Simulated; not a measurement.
C10H8O: results and run times by method

C10H8O (SMILES Oc1ccc2ccccc2c1) has 19 atoms, and is taken here as neutral and with spin multiplicity 1. A run at the CCSD(T)/def2-TZVPP level (453 basis functions) finished in 31 s, on one NVIDIA H100 GPU and 4 threads of an AMD EPYC 7R13 (Zen 3). Every run below took under a minute.

Neighbour distances: C–O 1.36 Å, C–C 1.37 to 1.42 Å, O–H 0.96 Å, C–H 1.08 to 1.09 Å. Single points, computed with an electronic-structure code. Hardware for each run: one NVIDIA H100 GPU and 4 threads of an AMD EPYC 7R13 (Zen 3).

Method      Basis                       Energy (hartree)  Correlation energy (hartree)  HOMO–LUMO gap (eV)  Dipole (D)  Wall time  Notes
BLYP-D4     def2-TZVPP (453 functions)  −461.16188        –                             3.22                –           4.5 s
revPBE-D4   def2-TZVPP (453 functions)  −461.22859        –                             3.24                –           4.1 s
B97M-V      def2-TZVPP (453 functions)  −461.29701        –                             3.54                –           11 s
r²SCAN-D4   def2-TZVPP (453 functions)  −461.03647        –                             3.48                1.57        6.5 s      also forces
HSE06-D4    def2-TZVPP (453 functions)  −460.73969        –                             4.18                –           4.7 s
PBE0-D4     def2-TZVPP (453 functions)  −460.76569        –                             4.93                –           6.0 s
r²SCANh-D4  def2-TZVPP (453 functions)  −461.01372        –                             4.12                –           6.5 s
PBE-QIDH    def2-TZVPP (453 functions)  −460.66840        –                             –                   –           6.5 s      11 frozen orbitals
MP2         def2-QZVPP (867 functions)  −460.31505        −1.91544                      –                   –           8.1 s      11 frozen orbitals
RPA@PBE     def2-TZVPP (453 functions)  −461.08306        −2.79971                      –                   –           6.5 s      11 frozen orbitals
CCSD(T)     def2-TZVPP (453 functions)  −460.29871        −1.91806                      –                   –           31 s       11 frozen orbitals

No ratio to BLYP-D4/def2-TZVPP is drawn for the higher levels, because of different settings or a GPU on a shared host.

The CCSD(T)/def2-TZVPP run was launched with:
    dft run in.yaml --threads 4 --pin off --events-out ev --progress --plain --max-ram 41984MiB --backend cuda --devices 0, --max-vram 37GiB

Times are wall-clock times, each measured once on a host shared with other jobs, which makes it rough. Other jobs may have used the GPU too. The program was a development build of December 2026, and later builds may differ in speed. Unless noted, its times include a search for a lower state from other starts. Results belong to these settings; their convergence is not shown here.
